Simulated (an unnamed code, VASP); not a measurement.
# CsCl3: results and run times by method

The system is a crystal of composition CsCl3. A run at the r²SCAN level (4 atoms, 8×8×8 k mesh) needed 15 min in VASP, with 1 MPI rank on an Intel Xeon.

Cell: 4 atoms, space group Pm-3m, edges of 6.759 Å, angles of 90°, 77.19 Å³ per atom. Single points with fields on a grid, run with VASP 6.6.1. Settings: an 8×8×8 k mesh; no spin polarisation. Each run used 1 MPI rank on an Intel Xeon.
- LDA (plane waves to 500 eV with PAW (Cl, Cs_sv)): 2.8 min; no gap, pressure −0.6 GPa
- r²SCAN (plane waves to 550 eV with PAW (Cl, Cs_sv)): 15 min; no gap, pressure 0.0 GPa

No cost ratio is given, since the runs differ in settings. The time of r²SCAN includes a first step with PBE, which took 3.4 min.

Starting cell: 4 atoms, space group Pm-3m, edges of 5.378 Å, angles of 90°, 38.89 Å³ per atom. Relaxation of cell and atoms, run with the unnamed code. Settings: plane waves to 500 eV with PAW; a 4×4×4 k mesh; no spin polarisation. r²SCAN result: relaxed volume 56.64 Å³/atom, no gap.

Each step of the r²SCAN (VASP) run was launched with `mpirun -np 1 vasp_std > vasp.out`.

Times are wall-clock times, each measured once on a host shared with other jobs, which makes it rough. The unnamed code was a development build of December 2026. Results belong to these settings; their convergence is not shown here.
